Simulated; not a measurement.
# How long does r²SCAN take for BaB?

The system is a crystal of composition BaB. A run at the r²SCAN level (2 atoms, 10×10×10 k mesh) finished in 4.0 s, on 2 threads of an Arm Neoverse V2. Every run below took under ten seconds.

Cell: 2 atoms, space group Fm-3m, edges of 4.360 Å, angles of 60°, 29.30 Å³ per atom. Single points with forces, stress and populations, run with an electronic-structure code. Settings: a 10×10×10 k mesh; no spin polarisation. Each run used 2 threads of an Arm Neoverse V2.
- LDA (plane waves to 420 eV with PAW): 1.3 s; no gap, pressure −2.8 GPa
- PBEsol (plane waves to 420 eV with PAW): 1.4 s; no gap, pressure −1.7 GPa
- r²SCAN (plane waves to 500 eV with PAW; also fields on a grid): 4.0 s; no gap, pressure 0.3 GPa

No ratio to LDA is drawn for r²SCAN, since the runs differ in settings.

The r²SCAN run was launched with `dft run input.yaml --threads 2 --pin off --max-ram 2662MiB --backend cpu --events-out ev --progress --plain --runs-dir out`.

Each time is the wall time of a single run on a host shared with other jobs, which makes it rough. The program was a development build of December 2026, and later builds may differ in speed. Results belong to these settings; their convergence is not shown here.
